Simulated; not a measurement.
# ZrZn4N4: results and run times by method

The system is a periodic cell of composition ZrZn4N4. A run at the r²SCAN level (18 atoms, 6×6×4 k mesh) finished in 9.3 min, on 1 thread of an Arm Neoverse N1. Every run below took under ten minutes.

Cell: 18 atoms, space group P-1, edges of 5.585, 5.650 and 8.307 Å, angles of 75.6°, 76.4° and 65.2°, 12.67 Å³ per atom. Single points with forces, stress, populations and field gradients, run with an electronic-structure code. Settings: a 6×6×4 k mesh; no spin polarisation. Each one ran with 1 thread of an Arm Neoverse N1.
- PBE (plane waves to 420 eV with PAW): 4.4 min; gap 0.96 eV, pressure −2.0 GPa, largest force 0.175 eV/Å
- r²SCAN (plane waves to 500 eV with PAW): 9.3 min; gap 1.25 eV, pressure −6.0 GPa, largest force 0.168 eV/Å

No ratio is drawn from the two times, since the runs differ in settings.

The r²SCAN run was launched with `dft run input.yaml --threads 1 --pin off --max-ram 2560MiB --backend cpu --events-out ev --progress --plain --runs-dir out`.

Times are wall-clock times, each measured once on a host shared with other jobs, which makes it rough. The times of the program are those of a development build of December 2026. Gaps are read on the k mesh, which can miss the band edges. The results hold for the settings shown, and need not be converged.
